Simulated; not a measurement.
# Timings for Si26C27: PBE, HSE06 and more

The system is a supercell of composition Si26C27 with a charge of +2 per cell. A run at the HSE06 level (53 atoms, 1×1×1 shifted k mesh) needed 16 s, on one NVIDIA H100 GPU and 4 threads of an AMD EPYC 7R13 (Zen 3), building on an earlier run.

Cell: 53 atoms, edges of 9.291 Å, angles of 60°, 10.70 Å³ per atom. Single points with forces, run with an electronic-structure code. Settings: no spin polarisation. Each run used one NVIDIA H100 GPU and 4 threads of an AMD EPYC 7R13 (Zen 3).

| Method | Basis | k mesh | Gap (eV) | Largest force (eV/Å) | Wall time | Notes |
| --- | --- | --- | --- | --- | --- | --- |
| PBE | PAW (an earlier set), 420 eV | 2×2×2 shifted | 0.27 | 0.026 | 2.8 s | started from an earlier run; also populations and analysis of states |
| r²SCAN | PAW (an earlier set), 500 eV | 2×2×2 shifted | 0.37 | 0.078 | 6.9 s |  |
| HSE06 | PAW (an earlier set), 420 eV | 1×1×1 shifted | – | 0.408 | 16 s | started from an earlier run; also populations and analysis of states |

No ratio to PBE is drawn for r²SCAN or HSE06, since the runs differ in settings. At one k point in this cell, the results of HSE06 may be off.

Times are wall-clock times, each measured once on a host shared with other jobs, which makes it rough. Other jobs may have used the GPU too. The program was a development build of December 2026, and later builds may differ in speed. Gaps lie between the cell's highest filled and lowest empty level on the k mesh. The 1×1×1 mesh is coarse, and a denser one would cost more. The results hold for the settings shown, and need not be converged.
